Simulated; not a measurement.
# How long does r²SCAN take for RhP2?

The system is a crystal of composition RhP2. A relaxation of cell and atoms at the r²SCAN level (12 atoms, 8×6×8 k mesh) took 67 s, on 8 threads of an Intel Xeon 6975P-C (Granite Rapids). Every run below took under five minutes.

Starting cell: 12 atoms, space group P2_1/c, edges of 5.761, 5.803 and 5.854 Å, angles of 90°, 112.4° and 90°, 15.08 Å³ per atom. Relaxations of cell and atoms, run with an electronic-structure code. Settings: an 8×6×8 k mesh; no spin polarisation.
- PBE (plane waves to 420 eV with PAW): 2.4 min on 4 threads of an Arm Neoverse V1; relaxed volume 15.28 Å³/atom, gap 0.41 eV
- r²SCAN (plane waves to 500 eV with PAW): 67 s on 8 threads of an Intel Xeon 6975P-C (Granite Rapids); relaxed volume 15.11 Å³/atom, gap 0.46 eV

No ratio is drawn from the two times, since the runs differ in hardware and settings.

The r²SCAN run was launched with `dft run input.yaml --threads 8 --pin off --max-ram 20480MiB --backend cpu --events-out ev --progress --plain --runs-dir out`.

Times are wall-clock times, each measured once on a shared host, where other jobs can slow it. The program was a development build of December 2026, and later builds may differ in speed. Gaps are read on the k mesh, which can miss the band edges. Results belong to these settings; their convergence is not shown here.
